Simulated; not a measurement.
C2H5AlSiZn at 11 levels of theory: results, times and hardware

C2H5AlSiZn (SMILES C=[C]1[SiH2][Al]1[ZnH]) has 10 atoms, and is taken here as neutral and with spin multiplicity 1. A run at the CCSD(T)/def2-TZVPP level (280 basis functions) needed 4.4 min, on 4 threads of an Arm Neoverse V1.

Neighbour distances include: Zn–Al 2.49 Å, Al–Si 2.38 Å, Si–C 1.87 Å, Al–C 1.95 Å. Single points, computed with an electronic-structure code. Each one ran with 4 threads of an Arm Neoverse V1.

Method     Basis                       Energy (hartree)  Correlation energy (hartree)  HOMO–LUMO gap (eV)  Dipole (D)  Wall time  Notes
LDA        def2-TZVPP (280 functions)  −2384.64782       –                             1.91                –           2.2 s
BLYP-D4    def2-TZVPP (280 functions)  −2390.56260       –                             1.97                –           4.1 s
B97M-V     def2-TZVPP (280 functions)  −2390.01204       –                             2.21                –           15 s
r²SCAN-D4  def2-TZVPP (280 functions)  −2390.37731       –                             2.27                1.36        8.0 s      also forces
HSE06-D4   def2-TZVPP (280 functions)  −2389.89663       –                             2.77                –           6.0 s
LC-ωPBE    def2-TZVPP (280 functions)  −2390.01294       –                             7.71                –           4.3 s
PBE0-D4    def2-TZVPP (280 functions)  −2389.91571       –                             3.51                –           5.5 s
B2PLYP     def2-TZVPP (280 functions)  −2389.89616       –                             –                   –           10 s       21 frozen orbitals
MP2        def2-QZVPP (504 functions)  −2388.39032       −1.08727                      –                   –           44 s       21 frozen orbitals
RPA@PBE    def2-TZVPP (280 functions)  −2388.70202       −1.54928                      –                   –           8.5 s      21 frozen orbitals
CCSD(T)    def2-TZVPP (280 functions)  −2388.30162       −1.05799                      –                   –           4.4 min    21 frozen orbitals

With matching settings and hardware, B2PLYP/def2-TZVPP took about 4.6 times as long as LDA/def2-TZVPP, RPA@PBE/def2-TZVPP about 3.9 times and CCSD(T)/def2-TZVPP about 120 times. No ratio to LDA/def2-TZVPP is drawn for r²SCAN-D4/def2-TZVPP or MP2/def2-QZVPP, since the runs differ in settings.

The CCSD(T)/def2-TZVPP run was launched with:
    dft run in.yaml --threads 4 --pin off --events-out ev --progress --plain --max-ram 10444MiB

Times are wall-clock times, each measured once on a shared host, where other jobs can slow it. The times of the program are those of a development build of December 2026. Unless noted, its times include a search for a lower state from other starts. Results belong to these settings; their convergence is not shown here.
